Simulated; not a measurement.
What PBE and PBE0 cost for Cu4Se2

Cu4Se2 has 6 atoms, and is taken here as neutral and with spin multiplicity 3, which need not be its ground state. A run at the PBE0-D4/def2-SVP level (188 basis functions) needed 9.0 s, on 4 threads of an AMD EPYC 9R45 (Zen 5). Every run below took under ten seconds.

Neighbour distances: Cu–Se 2.28 to 2.47 Å, Cu–Cu 2.37 to 2.76 Å. Single points, run with an electronic-structure code. Settings: def2-SVP (188 functions); unrestricted; no search from other starts. Hardware for each run: 4 threads of an AMD EPYC 9R45 (Zen 5).

Method     Energy (hartree)  Wall time  Notes
PBE-D4     −11362.17527      3.4 s      started from an earlier run
r²SCAN-D4  −11363.82073      8.0 s      started from an earlier run
PBE0-D4    −11362.31514      9.0 s

No ratio to PBE-D4 is drawn for r²SCAN-D4 or PBE0-D4, because of different settings or a start from an earlier run.

The PBE0-D4 run was launched with:
    dft run in.yaml --threads 4 --pin off --events-out ev --progress --plain --max-ram 4787MiB

Times are wall-clock times, each measured once on a shared host, where other jobs can slow it. The times of the program are those of a development build of December 2026. Results belong to these settings; their convergence is not shown here.
